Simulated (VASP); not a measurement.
What PBE and HSE06 cost for PoS

The system is a crystal of composition PoS. A run at the HSE06 level (4 atoms, 6×6×4 k mesh) needed 2.7 h in VASP, with 4 MPI ranks on an AMD EPYC 7R13 (Zen 3).

Cell: 4 atoms, space group P4_2/mmc, edges of 4.197, 4.197 and 7.453 Å, angles of 90°, 32.82 Å³ per atom. Single points with forces and stress, computed with VASP 6.6.1. Settings: no spin polarisation.

Method  Basis                  k mesh  Gap (eV)  Pressure (GPa)  Wall time  Hardware                                          Notes
PBE     PAW (Po_d, S), 500 eV  8×8×6   none      −0.5            84 s       1 MPI rank, Intel Xeon 6975P-C (Granite Rapids)   also fields on a grid
r²SCAN  PAW (Po_d, S), 550 eV  8×8×6   none      −1.5            7.1 min    1 MPI rank, Intel Xeon Platinum 8375C (Ice Lake)
HSE06   PAW (Po_d, S), 400 eV  6×6×4   none      −2.6            2.7 h      4 MPI ranks, AMD EPYC 7R13 (Zen 3)

No ratio to PBE is drawn for r²SCAN or HSE06, since the runs differ in hardware and settings. The times of r²SCAN and HSE06 include a first step with PBE, which took 1.8 min and 30 s.

Each step of the HSE06 run was launched with:
    mpirun -np 4 vasp_std > vasp.out

Times are wall-clock times, each measured once on a host shared with other jobs, which makes it rough. The results hold for the settings shown, and need not be converged.
